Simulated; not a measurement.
# InAlNH2Cl at 4 levels of theory: results, times and hardware

InAlNH2Cl (SMILES [Cl][AlH][NH][In]) has 6 atoms, and is taken here as neutral and with spin multiplicity 1. A run at the CCSD(T)/def2-SVP level (86 basis functions) needed 4.8 s, on 1 thread of an Intel Xeon 6975P-C (Granite Rapids). Every run below took under ten seconds.

Neighbour distances include: In–N 2.16 Å, Al–Cl 2.15 Å, Al–N 1.76 Å, Al–H 1.58 Å. Single points, computed with an electronic-structure code. Settings: core potential. Hardware for each run: 1 thread of an Intel Xeon 6975P-C (Granite Rapids).

| Method | Basis | Energy (hartree) | Correlation energy (hartree) | HOMO–LUMO gap (eV) | Dipole (D) | Wall time | Notes |
| --- | --- | --- | --- | --- | --- | --- | --- |
| PBE0 | def2-TZVPD (200 functions) | −948.56821 | – | 5.18 | 2.21 | 8.4 s | also forces |
| MP2 | def2-TZVPP (193 functions) | −947.17500 | −0.74932 | – | – | 6.0 s | 15 frozen orbitals |
| CCSD(T) | def2-SVP (86 functions) | −946.59106 | −0.48114 | – | – | 4.8 s | 15 frozen orbitals |

No ratio to PBE0/def2-TZVPD is drawn for MP2/def2-TZVPP or CCSD(T)/def2-SVP, since the runs differ in settings.

Another geometry was used too. Neighbour distances include: In–N 2.15 Å, Al–Cl 2.04 Å, Al–N 1.77 Å, Al–H 1.54 Å. Single point, run with an electronic-structure code. Settings: def2-SVP (86 functions); no search from other starts; core potential. r²SCAN-D4 took 1.5 s on 1 thread of an Intel Xeon 6975P-C (Granite Rapids). Result: energy −948.56234 hartree, HOMO–LUMO gap 3.84 eV.

The CCSD(T)/def2-SVP run was launched with `dft run input.yaml --threads 1 --pin off --max-ram 2610MiB --events-out events.jsonl --progress --plain --runs-dir runs`.

Times are wall-clock times, each measured once on a host shared with other jobs, which makes it rough. The program was a development build of December 2026, and later builds may differ in speed. Unless noted, its times include a search for a lower state from other starts. The results hold for the settings shown, and need not be converged.
